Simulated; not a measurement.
# The cost of calculations on C21H12N8S6

C21H12N8S6 has 47 atoms, and is taken here with a charge of +1 and with spin multiplicity 2. A run at the PBE0-D4/def2-SVP level (574 basis functions) took 14 s, on one NVIDIA H100 GPU and 2 threads of an AMD EPYC 7R13 (Zen 3).

Neighbour distances: C–S 1.75 to 1.78 Å, C–N 1.18 to 1.45 Å, C–C 1.39 to 1.44 Å, C–H 1.10 to 1.12 Å. Single points, computed with an electronic-structure code. Settings: def2-SVP (574 functions); unrestricted; no search from other starts; density fitting. Each run used one NVIDIA H100 GPU and 2 threads of an AMD EPYC 7R13 (Zen 3).

| Method | Energy (hartree) | Wall time | Notes |
| --- | --- | --- | --- |
| PBE-D4 | −3630.36696 | 5.5 s | started from an earlier run |
| PBE0-D4 | −3630.53965 | 14 s |  |

No ratio is drawn from the two times, since the runs differ in settings.

The PBE0-D4 run was launched with `dft run in.yaml --threads 2 --pin off --events-out ev --progress --plain --max-ram 22528MiB --backend cuda --devices 0, --max-vram 18GiB`.

Each time is the wall time of a single run on a host shared with other jobs, which makes it rough. Other jobs may have used the GPU too. The times of the program are those of a development build of December 2026. The results hold for the settings shown, and need not be converged.
